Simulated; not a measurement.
# How long does CCSD(T) take for CH9ClSi2?

CH9ClSi2 has 13 atoms, and is taken here as neutral and with spin multiplicity 1. A run at the CCSD(T)/def2-TZVPP level (283 basis functions) took 57 s, on 8 threads of an Intel Xeon Platinum 8488C (Sapphire Rapids). Every run below took under a minute.

Neighbour distances: Si–Cl 2.06 Å, Si–Si 2.34 Å, Si–H 1.48 to 1.49 Å, C–H 1.09 Å. No bond of normal length joins Si2H5Cl and CH4, which come within 3.10 Å. The geometry need not be a minimum. Single points, computed with an electronic-structure code. Hardware for each run: 8 threads of an Intel Xeon Platinum 8488C (Sapphire Rapids).

| Method | Basis | Energy (hartree) | Correlation energy (hartree) | HOMO–LUMO gap (eV) | Wall time | Notes |
| --- | --- | --- | --- | --- | --- | --- |
| BLYP-D4 | def2-TZVPP (283 functions) | −1082.75859 | – | – | 1.1 s |  |
| PBE-D4 | def2-TZVPP (283 functions) | −1082.23386 | – | – | 1.0 s |  |
| B97M-V | def2-TZVPP (283 functions) | −1082.52689 | – | – | 3.0 s |  |
| r²SCAN-D4 | def2-TZVPP (283 functions) | −1082.67842 | – | – | 1.6 s |  |
| HF | STO-3G (41 functions) | −1068.48436 | – | – | 0.10 s |  |
| B3LYP-D4 | def2-TZVPP (283 functions) | −1082.87698 | – | – | 1.6 s |  |
| PBE0-D4 | def2-TZVPP (283 functions) | −1082.34460 | – | 7.64 | 1.6 s |  |
| ωB97M-V | def2-TZVPP (283 functions) | −1082.67257 | – | – | 4.6 s |  |
| B2PLYP | def2-TZVPP (283 functions) | −1082.36976 | – | – | 3.5 s | 16 frozen orbitals |
| MP2 | def2-QZVPP (537 functions) | −1081.29459 | −0.69425 | – | 11 s | 16 frozen orbitals |
| RPA@PBE | def2-TZVPP (283 functions) | −1081.70214 | −1.19049 | – | 2.9 s | 16 frozen orbitals |
| CCSD(T) | def2-TZVPP (283 functions) | −1081.31356 | −0.74633 | – | 57 s | 16 frozen orbitals |

With matching settings and hardware, B2PLYP/def2-TZVPP took about 3.5 times as long as PBE-D4/def2-TZVPP, RPA@PBE/def2-TZVPP about 2.9 times and CCSD(T)/def2-TZVPP about 57 times. No ratio to PBE-D4/def2-TZVPP is drawn for MP2/def2-QZVPP, since the runs differ in settings.

The CCSD(T)/def2-TZVPP run was launched with `dft run in.yaml --threads 8 --pin off --events-out ev --progress --plain --max-ram 19148MiB`.

Each time is the wall time of a single run on a shared host, where other jobs can slow it. The program was a development build of December 2026, and later builds may differ in speed. Unless noted, its times include a search for a lower state from other starts. Results belong to these settings; their convergence is not shown here.
